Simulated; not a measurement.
# What r²SCAN and CCSD(T) cost for GaSi3H9

GaSi3H9 (SMILES [SiH3][SiH2][GaH][SiH3]) has 13 atoms, and is taken here as neutral and with spin multiplicity 1. A run at the CCSD(T)/def2-SVP level (131 basis functions) needed 17 s, on 2 threads of an Intel Xeon Platinum 8375C (Ice Lake). Every run below took under a minute.

Neighbour distances: Ga–Si 2.43 to 2.44 Å, Si–Si 2.36 Å, Ga–H 1.59 Å, Si–H 1.49 Å. Single points, run with an electronic-structure code. Hardware for each run: 2 threads of an Intel Xeon Platinum 8375C (Ice Lake).
- PBE0 (def2-SVPD, 182 functions; also forces): 13 s; energy −2797.57920 hartree, HOMO–LUMO gap 4.79 eV, dipole 0.15 D
- MP2 (def2-TZVPP, 300 functions; 24 frozen orbitals): 17 s; energy −2795.91377 hartree, correlation energy −0.61255 hartree
- CCSD(T) (def2-SVP, 131 functions; 24 frozen orbitals): 17 s; energy −2795.35126 hartree, correlation energy −0.60597 hartree

No ratio to PBE0/def2-SVPD is drawn for MP2/def2-TZVPP or CCSD(T)/def2-SVP, since the runs differ in settings.

Another geometry was used too. Neighbour distances: Ga–Si 2.42 to 2.43 Å, Si–Si 2.34 Å, Ga–H 1.68 Å, Si–H 1.46 to 1.49 Å. Single point, computed with an electronic-structure code. Settings: def2-SVP (131 functions); no search from other starts. r²SCAN-D4 took 4.2 s on 2 threads of an Intel Xeon Platinum 8375C (Ice Lake). Result: energy −2798.09977 hartree, HOMO–LUMO gap 3.67 eV.

The CCSD(T)/def2-SVP run was launched with `dft run input.yaml --threads 2 --pin off --max-ram 4350MiB --events-out events.jsonl --progress --plain --runs-dir runs`.

Times are wall-clock times, each measured once on a shared host, where other jobs can slow it. The times of the program are those of a development build of December 2026. Unless noted, its times include a search for a lower state from other starts. The results hold for the settings shown, and need not be converged.
